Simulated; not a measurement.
# How long does HSE06 take for W18NS34?

The system is a supercell of composition W18NS34. A run at the HSE06 level (53 atoms, 1×1×1 shifted k mesh) needed 86 s, on one NVIDIA H100 GPU and 2 threads of an AMD EPYC 7R13 (Zen 3), building on an earlier run. Every run below took under five minutes.

Cell: 53 atoms, edges of 9.381, 9.381 and 12.165 Å, angles of 90°, 90° and 120°, 17.49 Å³ per atom. Single points with forces, run with an electronic-structure code. Settings: a 1×1×1 shifted k mesh; spin-polarised; total moment held. Each one ran with one NVIDIA H100 GPU and 2 threads of an AMD EPYC 7R13 (Zen 3).
- LDA (plane waves to 420 eV with PAW (an earlier set)): 9.8 s; gap 0.31 eV, largest force 0.681 eV/Å, net moment 1.00 μB
- PBE (plane waves to 550 eV with PAW (an earlier set)): 8.3 s; gap 0.43 eV, largest force 0.023 eV/Å, net moment 1.00 μB
- r²SCAN (plane waves to 500 eV with PAW (an earlier set)): 9.4 s; gap 0.72 eV, largest force 0.295 eV/Å, net moment 1.00 μB
- HSE06 (plane waves to 420 eV with PAW (an earlier set); started from an earlier run; also populations, field gradients and analysis of states): 86 s; gap 1.34 eV, largest force 0.528 eV/Å, net moment 1.00 μB

No ratio to PBE is drawn for r²SCAN or HSE06, since the runs differ in settings. From LDA to HSE06 the gap goes from 0.31 to 1.34 eV. At one k point in this cell, the results of HSE06 may be off.

Each time is the wall time of a single run on a host shared with other jobs, which makes it rough. Other jobs may have used the GPU too. The times of the program are those of a development build of December 2026. With spin, its times can include a search for a lower state. Gaps lie between the cell's highest filled and lowest empty level on the k mesh. The 1×1×1 mesh is coarse, and a denser one would cost more. Results belong to these settings; their convergence is not shown here.
